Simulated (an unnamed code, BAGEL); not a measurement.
# What HF and r²SCANh cost for C2H3FSSi

C2H3FSSi has 8 atoms, and is taken here with a charge of +1 and with spin multiplicity 2. A run at the r²SCANh/ANO-RCC-VTZP level (200 basis functions) took 22 s in the unnamed code, on 2 threads of an Arm Neoverse V1. Every run below took under a minute.

Neighbour distances include: C–S 1.72 Å, Si–C 1.79 to 1.83 Å, C–F 1.32 Å, C–C 1.33 Å. Single point with forces, computed with the unnamed code. Settings: ANO-RCC-VTZP (200 functions); unrestricted; no search from other starts. r²SCANh took 22 s on 2 threads of an Arm Neoverse V1. Result: energy −866.91223 hartree.

The geometry is the same as above. Single point, run with BAGEL 1.2.2. Settings: def2-SVP (93 functions); unrestricted; density fitting with qzvpp-jkfit. HF took 7.5 s on 1 thread of an Intel Xeon Platinum 8259CL (Cascade Lake). Result: energy −862.63646 hartree.

The r²SCANh/ANO-RCC-VTZP run was launched with `dft run in.yaml --threads 2 --pin off --events-out ev --progress --plain --max-ram 4352MiB`.

Times are wall-clock times, each measured once on a host shared with other jobs, which makes it rough. The times of the unnamed code are those of a development build of December 2026. Results belong to these settings; their convergence is not shown here.
